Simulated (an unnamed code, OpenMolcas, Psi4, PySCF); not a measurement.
The cost of calculations on GeH3Br

GeH3Br has 5 atoms, and is taken here with a charge of −1 and with spin multiplicity 2. A run at the CCSD(T)/aug-cc-pVDZ level (99 basis functions) took 2.5 min in the unnamed code, on 1 thread of an Arm Neoverse V1.

Neighbour distances: Ge–Br 2.31 Å, Ge–H 1.53 Å. Single points, computed with the unnamed code. Settings: aug-cc-pVDZ (99 functions); unrestricted. Hardware for each run: 1 thread of an Arm Neoverse V1.

Method   Energy (hartree)  Correlation energy (hartree)  Wall time  Notes
PBE      −4652.21464       –                             25 s
revPBE   −4652.54198       –                             26 s
r²SCAN   −4652.89462       –                             69 s
HF       −4649.47473       –                             15 s
B3LYP    −4653.00311       –                             47 s
PBE0     −4652.36113       –                             51 s
ωB97M-V  −4652.64314       –                             4.9 min
B2PLYP   −4652.07728       –                             35 s       18 frozen orbitals
MP2      −4649.75205       −0.27732                      17 s       18 frozen orbitals
RPA@PBE  −4649.93808       −0.50338                      44 s       18 frozen orbitals
CCSD(T)  −4649.79459       −0.31986                      2.5 min    18 frozen orbitals

No ratio to PBE is drawn for the higher levels, because of different settings or searches for a lower state. The highest filled level lies above zero in at least one run, where the extra charge is then held only by the finite basis. MP2 gives 87 % of the correlation energy of CCSD(T).

The geometry is the same as above. Single points, computed with PySCF 2.14.0. Settings: aug-cc-pVDZ (99 functions); unrestricted. Each one ran with 1 thread of an Arm Neoverse V1.

Method  Energy (hartree)  Notes
PBE     −4652.21464
r²SCAN  −4652.89462
B3LYP   −4653.00311
B2PLYP  −4652.07728       18 frozen orbitals

The highest filled level lies above zero in at least one run, where the extra charge is then held only by the finite basis.

The geometry is the same as above. Single points, computed with OpenMolcas 26.06. Settings: aug-cc-pVDZ (99 functions); unrestricted. Each run used 1 thread of an Arm Neoverse V2.

Method  Energy (hartree)
PBE     −4652.21463
r²SCAN  −4652.89458
HF      −4649.47473
B3LYP   −4653.00310

The highest filled level lies above zero in at least one run, where the extra charge is then held only by the finite basis.

The geometry is the same as above. Single points, run with Psi4 1.11. Settings: aug-cc-pVDZ (99 functions); unrestricted. Each one ran with 1 thread of an AMD EPYC 9R45 (Zen 5).

Method      Energy (hartree)  Correlation energy (hartree)  Notes
ωB97X-V     −4652.48651       –
DSD-PBEP86  −4651.11996       –                             18 frozen orbitals; density fitting for correlation
MP3         −4649.77844       −0.30371                      18 frozen orbitals

No ratio to ωB97X-V is drawn for DSD-PBEP86 or MP3, since the runs differ in settings. The highest filled level lies above zero in at least one run, where the extra charge is then held only by the finite basis.

The CCSD(T) run was launched with:
    dft run in.yaml --threads 1 --pin off --max-ram 3480MiB --events-out events.jsonl --progress --plain --runs-dir runs

Times are wall-clock times, each measured once on a host shared with other jobs, which makes it rough. The times of the unnamed code are those of a development build of December 2026. Unless noted, its times include a search for a lower state from other starts. The results hold for the settings shown, and need not be converged.
